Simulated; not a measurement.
# What HF and r²SCAN cost for CH4Al2B

CH4Al2B has 8 atoms, and is taken here as neutral and with spin multiplicity 2. A run at the r²SCAN-D4/def2-SVP level (84 basis functions) took 3.6 s, on 2 threads of an Intel Xeon Platinum 8259CL (Cascade Lake). Every run below took under ten seconds.

Neighbour distances include: Al–Al 2.65 Å, Al–C 2.02 Å, Al–B 2.10 to 2.27 Å, B–C 1.40 Å. Single points, computed with an electronic-structure code. Settings: unrestricted. Hardware for each run: 2 threads of an Intel Xeon Platinum 8259CL (Cascade Lake).

| Method | Basis | Energy (hartree) | Wall time | Notes |
| --- | --- | --- | --- | --- |
| r²SCAN-D4 | def2-SVP (84 functions) | −549.81631 | 3.6 s | no search from other starts |
| HF | STO-3G (32 functions) | −541.95771 | 0.73 s |  |

No cost ratio is given, since the runs differ in settings.

The r²SCAN-D4/def2-SVP run was launched with `dft run input.yaml --threads 2 --pin off --max-ram 4350MiB --events-out events.jsonl --progress --plain --runs-dir runs`.

Times are wall-clock times, each measured once on a shared host, where other jobs can slow it. The times of the program are those of a development build of December 2026. Unless noted, its times include a search for a lower state from other starts. The results hold for the settings shown, and need not be converged.
